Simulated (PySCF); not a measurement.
# C3H8O2Si at 5 levels of theory: results, times and hardware

C3H8O2Si (SMILES C=COCO[SiH3]) has 14 atoms, and is taken here as neutral and with spin multiplicity 1. An NMR calculation at the B3LYP/pcSseg-1 level (149 basis functions) finished in 14 s in PySCF, on 1 thread of an Arm Neoverse V1. Every run below took under a minute.

Neighbour distances include: Si–O 1.68 Å, C–O 1.36 to 1.40 Å, C–C 1.33 Å, Si–H 1.49 to 1.50 Å. NMR calculations, run with PySCF 2.14.0 (with in-house routines). Settings: pcSseg-1 (149 functions); density fitting. Hardware for each run: 1 thread of an Arm Neoverse V1.

| Method | Mean C shielding (ppm) | Mean H shielding (ppm) | HOMO–LUMO gap (eV) | Wall time |
| --- | --- | --- | --- | --- |
| BLYP | 58.5 | 26.38 | 5.18 | 21 s |
| PBE | 63.8 | 26.13 | 5.20 | 21 s |
| B3LYP | 61.9 | 26.46 | 6.95 | 14 s |
| CAM-B3LYP | 63.5 | 26.40 | 9.80 | 19 s |
| PBE0 | 67.7 | 26.29 | 7.40 | 14 s |

On like hardware and at like settings, PBE0 took about 0.65 times as long as PBE. A ratio under one can come from fewer iterations or a quieter host.

Each time is the wall time of a single run on a host shared with other jobs, which makes it rough. Results belong to these settings; their convergence is not shown here.
